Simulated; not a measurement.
# Timings for CHBFSi: HF and r²SCAN

CHBFSi has 5 atoms, and is taken here as neutral and with spin multiplicity 2. A run at the r²SCAN-D4/def2-SVP level (65 basis functions) needed 17 s, on 1 thread of an Intel Xeon 6975P-C (Granite Rapids). Every run below took under a minute.

Neighbour distances: Si–C 1.67 Å, B–F 1.33 Å, B–H 1.18 Å. No bond of normal length joins CSi and BHF, which come within 2.50 Å. Single points, computed with an electronic-structure code. Settings: unrestricted. Hardware for each run: 1 thread of an Intel Xeon 6975P-C (Granite Rapids).
- r²SCAN-D4 (def2-SVP, 65 functions; no search from other starts): 17 s; energy −452.26853 hartree
- HF (STO-3G, 25 functions): 0.82 s; energy −445.72099 hartree

No ratio is drawn from the two times, since the runs differ in settings. ⟨S²⟩ of the unrestricted determinant reaches 2.35, against 0.75 for a pure spin state.

The r²SCAN-D4/def2-SVP run was launched with `dft run input.yaml --threads 1 --pin off --max-ram 2610MiB --events-out events.jsonl --progress --plain --runs-dir runs`.

Times are wall-clock times, each measured once on a host shared with other jobs, which makes it rough. The program was a development build of December 2026, and later builds may differ in speed. Unless noted, its times include a search for a lower state from other starts. The results hold for the settings shown, and need not be converged.
